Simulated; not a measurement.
Al47BO72: results and run times by method

The system is a supercell of composition Al47BO72. A run at the HSE06 level (120 atoms, 1×1×1 k mesh) finished in 44 s, on one NVIDIA H100 GPU and 4 threads of an AMD EPYC 7R13 (Zen 3). Every run below took under a minute.

Cell: 120 atoms, edges of 9.548, 9.548 and 13.014 Å, angles of 90°, 90° and 120°, 8.56 Å³ per atom. Single points with forces, populations and analysis of states, run with an electronic-structure code. Settings: no spin polarisation.

Method  Basis        k mesh         Gap (eV)  Largest force (eV/Å)  Wall time  Hardware                                            Notes
PBE     PAW, 420 eV  1×1×1 shifted  5.83      0.064                 7.2 s      1 × NVIDIA H100 + 4 threads, AMD EPYC 7R13 (Zen 3)  symmetry off
r²SCAN  PAW, 500 eV  1×1×1 shifted  6.69      0.120                 3.9 s      1 × NVIDIA GB200 + 8 threads, Arm Neoverse V2       symmetry off
HSE06   PAW, 420 eV  1×1×1          7.43      0.255                 44 s       1 × NVIDIA H100 + 4 threads, AMD EPYC 7R13 (Zen 3)

No ratio to PBE is drawn for r²SCAN or HSE06, since the runs differ in hardware or settings.

The HSE06 run was launched with:
    dft run in.yaml --threads 4 --pin off --max-ram 61750MiB --runs-dir r --events-out ev --progress --plain --backend cuda --devices 0, --max-vram 37GiB

Times are wall-clock times, each measured once on a host shared with other jobs, which makes it rough. Other jobs may have used the GPU too. The times of the program are those of a development build of December 2026. Gaps lie between the cell's highest filled and lowest empty level on the k mesh. The 1×1×1 mesh is coarse, and a denser one would cost more. Results belong to these settings; their convergence is not shown here.
